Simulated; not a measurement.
# CH3AlBCl: results and run times by method

CH3AlBCl has 7 atoms, and is taken here as neutral and with spin multiplicity 1. A run at the CCSD(T)/def2-TZVPP level (188 basis functions) finished in 31 s, on 2 threads of an Arm Neoverse V2.

Neighbour distances include: C–Cl 1.69 Å, Al–C 1.97 Å, Al–B 2.43 Å, B–C 1.35 Å. Single points, computed with an electronic-structure code. Settings: def2-TZVPP (188 functions). Each run used 2 threads of an Arm Neoverse V2.

| Method | Energy (hartree) | Correlation energy (hartree) | HOMO–LUMO gap (eV) | Wall time | Notes |
| --- | --- | --- | --- | --- | --- |
| PBE-D4 | −766.94037 | – | – | 1.9 s |  |
| r²SCAN-D4 | −767.25696 | – | – | 3.8 s |  |
| B3LYP-D4 | −767.41129 | – | – | 2.1 s |  |
| PBE0-D4 | −767.00717 | – | 5.41 | 2.6 s |  |
| ωB97M-V | −767.28519 | – | – | 7.5 s |  |
| CCSD(T) | −766.27106 | −0.59169 | – | 31 s | 12 frozen orbitals |

On like hardware and at like settings, r²SCAN-D4 took about 2.1 times as long as PBE-D4, ωB97M-V about 4.0 times and CCSD(T) about 17 times.

The CCSD(T) run was launched with `dft run in.yaml --threads 2 --pin off --events-out ev --progress --plain --max-ram 4352MiB`.

Each time is the wall time of a single run on a host shared with other jobs, which makes it rough. The times of the program are those of a development build of December 2026. Unless noted, its times include a search for a lower state from other starts. The results hold for the settings shown, and need not be converged.
